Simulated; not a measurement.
How long does PBE-QIDH take for WCo2?

WCo2 has 3 atoms, and is taken here as neutral and with spin multiplicity 1. A run at the PBE-QIDH/def2-TZVP level (130 basis functions) finished in 16 s, on 4 threads of an Arm Neoverse V2, building on an earlier run. Every run below took under a minute.

Neighbour distances: W–Co 2.05 to 2.10 Å, Co–Co 2.43 Å. Single points, run with an electronic-structure code. Settings: def2-TZVP (130 functions); no search from other starts; core potential; started from an earlier run. Each one ran with 4 threads of an Arm Neoverse V2.

Method     Energy (hartree)  HOMO–LUMO gap (eV)  Dipole (D)  Wall time  Notes
PBE-D4     −2832.12498       –                   0.91        2.3 s      also forces
r²SCAN-D4  −2832.46794       0.09                –           4.3 s
LC-ωPBE    −2831.95539       6.00                –           5.5 s
PBE0-D4    −2831.90208       1.68                –           4.8 s
PBE-QIDH   −2831.37299       –                   –           16 s       10 frozen orbitals

No ratio to PBE-D4 is drawn for the higher levels, since the runs differ in settings.

The PBE-QIDH run was launched with:
    dft run in.yaml --threads 4 --pin off --events-out ev --progress --plain --max-ram 3916MiB

Each time is the wall time of a single run on a host shared with other jobs, which makes it rough. The program was a development build of December 2026, and later builds may differ in speed. The results hold for the settings shown, and need not be converged.
